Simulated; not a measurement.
# How long does CCSD(T) take for C3H4BrNSSi?

C3H4BrNSSi (SMILES [SiH3]c1nc(Br)cs1) has 11 atoms, and is taken here as neutral and with spin multiplicity 1. A run at the CCSD(T)/def2-SVP level (144 basis functions) took 64 s, on 2 threads of an Arm Neoverse V1. Every run below took under five minutes.

Neighbour distances include: C–Br 1.87 Å, C–S 1.71 to 1.74 Å, Si–C 1.88 Å, C–N 1.31 to 1.35 Å. Single points, run with an electronic-structure code. Each run used 2 threads of an Arm Neoverse V1.

| Method | Basis | Energy (hartree) | Correlation energy (hartree) | Wall time | Notes |
| --- | --- | --- | --- | --- | --- |
| MP2 | def2-TZVPP (312 functions) | −3430.56550 | −1.24623 | 22 s | 23 frozen orbitals |
| CCSD(T) | def2-SVP (144 functions) | −3429.66001 | −1.09432 | 64 s | 23 frozen orbitals |

No cost ratio is given, since the runs differ in settings.

Another geometry was used too. Neighbour distances include: C–Br 1.88 Å, C–S 1.71 to 1.76 Å, Si–C 1.89 Å, C–N 1.29 to 1.35 Å. Single point, computed with an electronic-structure code. Settings: def2-SVP (144 functions); no search from other starts. r²SCAN-D4 took 4.5 s on 2 threads of an Arm Neoverse V1. Result: energy −3432.49147 hartree, HOMO–LUMO gap 4.11 eV.

The CCSD(T)/def2-SVP run was launched with `dft run input.yaml --threads 2 --pin off --max-ram 5220MiB --events-out events.jsonl --progress --plain --runs-dir runs`.

Each time is the wall time of a single run on a host shared with other jobs, which makes it rough. The times of the program are those of a development build of December 2026. Unless noted, its times include a search for a lower state from other starts. The results hold for the settings shown, and need not be converged.
